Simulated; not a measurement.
# What PBE and CCSD(T) cost for CH6Si

CH6Si has 8 atoms, and is taken here as neutral and with spin multiplicity 1. A run at the CCSD(T)/def2-TZVPP level (157 basis functions) took 9.5 s, on 2 threads of an Arm Neoverse V1. Every run below took under ten seconds.

Neighbour distances: Si–C 1.91 Å, Si–H 1.52 Å, C–H 1.09 to 1.10 Å. No bond of normal length joins CH4Si, H and H, which come within 0.81 Å. Single points, computed with an electronic-structure code. Each one ran with 2 threads of an Arm Neoverse V1.

| Method | Basis | Energy (hartree) | Correlation energy (hartree) | HOMO–LUMO gap (eV) | Wall time | Notes |
| --- | --- | --- | --- | --- | --- | --- |
| BLYP-D4 | def2-TZVPP (157 functions) | −331.11718 | – | – | 1.2 s |  |
| PBE-D4 | def2-TZVPP (157 functions) | −330.92961 | – | – | 1.2 s |  |
| B97M-V | def2-TZVPP (157 functions) | −331.06698 | – | – | 4.9 s |  |
| r²SCAN-D4 | def2-TZVPP (157 functions) | −331.08296 | – | – | 2.1 s |  |
| HF | STO-3G (20 functions) | −326.34937 | – | – | 0.10 s |  |
| B3LYP-D4 | def2-TZVPP (157 functions) | −331.17836 | – | – | 1.6 s |  |
| PBE0-D4 | def2-TZVPP (157 functions) | −330.96545 | – | 5.38 | 1.5 s |  |
| ωB97M-V | def2-TZVPP (157 functions) | −331.07770 | – | – | 4.8 s |  |
| B2PLYP | def2-TZVPP (157 functions) | −330.97123 | – | – | 2.3 s | 6 frozen orbitals |
| MP2 | def2-QZVPP (307 functions) | −330.57615 | −0.35139 | – | 8.5 s | 6 frozen orbitals |
| RPA@PBE | def2-TZVPP (157 functions) | −330.80572 | −0.61830 | – | 2.2 s | 6 frozen orbitals |
| CCSD(T) | def2-TZVPP (157 functions) | −330.59754 | −0.38406 | – | 9.5 s | 6 frozen orbitals |

On like hardware and at like settings, B2PLYP/def2-TZVPP took about 1.9 times as long as PBE-D4/def2-TZVPP, RPA@PBE/def2-TZVPP about 1.9 times and CCSD(T)/def2-TZVPP about 7.9 times. No ratio to PBE-D4/def2-TZVPP is drawn for MP2/def2-QZVPP, since the runs differ in settings.

The CCSD(T)/def2-TZVPP run was launched with `dft run in.yaml --threads 2 --pin off --events-out ev --progress --plain --max-ram 4352MiB`.

Times are wall-clock times, each measured once on a shared host, where other jobs can slow it. The program was a development build of December 2026, and later builds may differ in speed. Unless noted, its times include a search for a lower state from other starts. Results belong to these settings; their convergence is not shown here.
